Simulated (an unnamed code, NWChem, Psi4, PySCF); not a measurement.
What PBE and CCSD(T) cost for AlH3S

AlH3S (SMILES [AlH2][SH]) has 5 atoms, and is taken here as neutral and with spin multiplicity 1. A run at the CCSD(T)/def2-TZVP level (92 basis functions) finished in 9.3 s in the unnamed code, on 1 thread of an Arm Neoverse V1.

Neighbour distances: Al–S 2.18 Å, S–H 1.34 Å, Al–H 1.58 Å. Single points, run with the unnamed code. Each run used 1 thread of an Arm Neoverse V1.

Method    Basis                     Energy (hartree)  Correlation energy (hartree)  HOMO–LUMO gap (eV)  Wall time  Notes
BLYP      def2-TZVP (92 functions)  −642.46587        –                             4.48                4.8 s
PBE       def2-TZVP (92 functions)  −642.15208        –                             4.54                5.1 s
r²SCAN    def2-TZVP (92 functions)  −642.41227        –                             5.15                10 s
HF        def2-TZVP (92 functions)  −641.24807        –                             11.79               2.2 s
HSE06     def2-TZVP (92 functions)  −642.19772        –                             5.68                5.7 s
PBE0      def2-TZVP (92 functions)  −642.21161        –                             6.45                5.4 s
ωB97M-V   def2-TZVP (92 functions)  −642.42076        –                             10.26               40 s
PBE-QIDH  def2-TZVP (92 functions)  −642.03407        –                             –                   7.8 s      10 frozen orbitals
MP2       def2-TZVP (92 functions)  −641.49831        −0.25024                      –                   2.5 s      10 frozen orbitals
RPA@PBE0  def2-TZVP (92 functions)  −641.65531        −0.42169                      –                   8.7 s      10 frozen orbitals
CCSD(T)   def2-TZVP (92 functions)  −641.54601        −0.29794                      –                   9.3 s      10 frozen orbitals
CCSDT     STO-3G (21 functions)     −634.02507        −0.07968                      –                   0.26 s     10 frozen orbitals
CCSDT(Q)  STO-3G (21 functions)     −634.02508        −0.07969                      –                   0.26 s     10 frozen orbitals
CCSDTQ    STO-3G (21 functions)     −634.02506        −0.07967                      –                   2.0 s      10 frozen orbitals
full CI   STO-3G (21 functions)     −634.02506        –                             –                   1.1 s      10 frozen orbitals

With matching settings and hardware, PBE-QIDH/def2-TZVP took about 1.5 times as long as PBE/def2-TZVP, MP2/def2-TZVP about 0.48 times and RPA@PBE0/def2-TZVP about 1.7 times. A ratio under one can come from fewer iterations or a quieter host. No ratio to PBE/def2-TZVP is drawn for some of the others, since the runs differ in settings. MP2/def2-TZVP gives 84 % of the correlation energy of CCSD(T)/def2-TZVP.

The geometry is the same as above. Single points, run with PySCF 2.14.0. Settings: STO-6G (21 functions). Each run used 1 thread of an AMD EPYC 7R43 (Zen 3).

Method    Energy (hartree)  Correlation energy (hartree)  HOMO–LUMO gap (eV)  Dipole (D)  Notes
PBE       −639.75101        –                             5.49                0.92
r²SCAN    −640.05395        –                             6.08                1.01
PBE0      −639.83705        –                             7.84                1.14
B2PLYP    −639.77753        –                             –                   –           10 frozen orbitals
MP2       −638.96510        −0.05472                      –                   –           10 frozen orbitals
CISD      −638.98532        −0.07493                      –                   –           10 frozen orbitals
CCSD(T)   −638.98945        −0.07907                      –                   –           10 frozen orbitals
CCSDT(Q)  −638.98985        −0.07947                      –                   –           10 frozen orbitals

CCSDT(Q) lies 0.40 millihartree below CCSD(T).

The geometry is the same as above. Single points, run with Psi4 1.11. Settings: def2-TZVP (92 functions).

Method      Energy (hartree)  Correlation energy (hartree)  HOMO–LUMO gap (eV)  Dipole (D)  Hardware                                              Notes
PBE         −642.15208        –                             4.54                0.89        1 thread, Intel Xeon Platinum 8559C (Emerald Rapids)
r²SCAN      −642.41227        –                             5.15                0.96        1 thread, Intel Xeon Platinum 8559C (Emerald Rapids)  also forces
HF          −641.24807        –                             11.79               1.15        1 thread, Intel Xeon Platinum 8259CL (Cascade Lake)   also forces
HSE06       −642.24372        –                             5.67                0.98        1 thread, AMD EPYC 7R32 (Zen 2)                       also forces
DSD-PBEP86  −641.88372        –                             –                   –           1 thread, Intel Xeon Platinum 8259CL (Cascade Lake)   10 frozen orbitals; density fitting for correlation
MP2         −641.49831        −0.25024                      –                   –           1 thread, Intel Xeon Platinum 8259CL (Cascade Lake)   10 frozen orbitals
MP3         −641.53178        −0.28370                      –                   –           1 thread, Intel Xeon Platinum 8259CL (Cascade Lake)   10 frozen orbitals
CCSD(T)     −641.54601        −0.29794                      –                   –           1 thread, Intel Xeon Platinum 8259CL (Cascade Lake)   10 frozen orbitals

MP2 gives 84 % of the correlation energy of CCSD(T).

The geometry is the same as above. Single points, computed with NWChem 7.3.0. Settings: def2-TZVP (92 functions).

Method   Energy (hartree)  Correlation energy (hartree)  HOMO–LUMO gap (eV)  Dipole (D)  Hardware                                       Notes
BLYP     −642.46587        –                             –                   –           1 thread, AMD EPYC 9R14 (Zen 4)                also forces
r²SCAN   −642.41227        –                             5.15                0.96        1 thread, AMD EPYC 9R14 (Zen 4)                also forces
HF       −641.24807        –                             11.79               1.15        1 thread, Intel Xeon Platinum 8175M (Skylake)  also forces
PBE0     −642.21161        –                             –                   0.98        1 thread, AMD EPYC 9R14 (Zen 4)                also forces
B2PLYP   −642.21917        –                             –                   –           1 thread, AMD EPYC 9R14 (Zen 4)                10 frozen orbitals
MP2      −641.49831        −0.25024                      –                   –           1 thread, Intel Xeon Platinum 8175M (Skylake)  10 frozen orbitals; also forces
CCSD(T)  −641.54601        −0.29794                      –                   –           1 thread, Intel Xeon Platinum 8175M (Skylake)  10 frozen orbitals

MP2 gives 84 % of the correlation energy of CCSD(T).

The CCSD(T)/def2-TZVP (unnamed code) run was launched with:
    dft run run.yaml --threads 1 --pin off --max-ram 3480MiB --events-out events.jsonl --progress --plain --runs-dir runs

Times are wall-clock times, each measured once on a host shared with other jobs, which makes it rough. The unnamed code was a development build of December 2026, and later builds may differ in speed. Unless noted, its times include a search for a lower state from other starts. Results belong to these settings; their convergence is not shown here.
